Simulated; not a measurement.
# CH5BN at 6 levels of theory: results, times and hardware

CH5BN has 8 atoms, and is taken here as neutral and with spin multiplicity 2. A run at the CCSD(T)/def2-TZVPP level (163 basis functions) took 84 s, on 2 threads of an Arm Neoverse V1. Every run below took under five minutes.

Neighbour distances include: B–N 1.40 Å, B–C 1.53 Å, N–H 1.00 to 1.01 Å, C–H 1.09 Å. Single points, computed with an electronic-structure code. Settings: def2-TZVPP (163 functions); unrestricted. Each run used 2 threads of an Arm Neoverse V1.
- PBE-D4: 2.2 s; energy −120.58495 hartree
- r²SCAN-D4: 4.7 s; energy −120.68164 hartree
- B3LYP-D4: 2.8 s; energy −120.77278 hartree
- PBE0-D4: 2.8 s; energy −120.60403 hartree
- ωB97M-V: 10 s; energy −120.68847 hartree
- CCSD(T) (3 frozen orbitals): 84 s; energy −120.48444 hartree, correlation energy −0.51321 hartree

No ratio to PBE-D4 is drawn for the higher levels, because of different settings or searches for a lower state.

The CCSD(T) run was launched with `dft run in.yaml --threads 2 --pin off --events-out ev --progress --plain --max-ram 4352MiB`.

Each time is the wall time of a single run on a shared host, where other jobs can slow it. The program was a development build of December 2026, and later builds may differ in speed. Unless noted, its times include a search for a lower state from other starts. The results hold for the settings shown, and need not be converged.
